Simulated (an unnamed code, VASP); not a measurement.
# What r²SCAN cost for Ru4Al4

The system is a slab of composition Ru4Al4. A relaxation of the atoms at the r²SCAN level (8 atoms, 14×10×1 k mesh) finished in 38 s in the unnamed code, on 4 threads of an AMD EPYC 9R45 (Zen 5).

Starting cell: 8 atoms, edges of 2.983, 4.218 and 20.327 Å, angles of 90°. Relaxation of the atoms, computed with the unnamed code. Further output: fields on a grid. Settings: plane waves to 500 eV with PAW (an earlier set); a 14×10×1 k mesh; no spin polarisation. r²SCAN took 38 s on 4 threads of an AMD EPYC 9R45 (Zen 5). Result: no gap.

Another structure of this composition, at the start: 8 atoms, edges of 3.004, 4.248 and 20.372 Å, angles of 90°. Relaxation of the atoms, computed with VASP 6.6.1. Settings: plane waves to 450 eV with PAW (Al, Ru_pv); a 14×10×1 k mesh; no spin polarisation; PBE. Result: no gap.

The r²SCAN run was launched with `dft run input.yaml --threads 4 --pin off --max-ram 10240MiB --backend cpu --events-out ev --progress --plain --runs-dir out`.

Times are wall-clock times, each measured once on a host shared with other jobs, which makes it rough. The unnamed code was a development build of December 2026, and later builds may differ in speed. The results hold for the settings shown, and need not be converged.
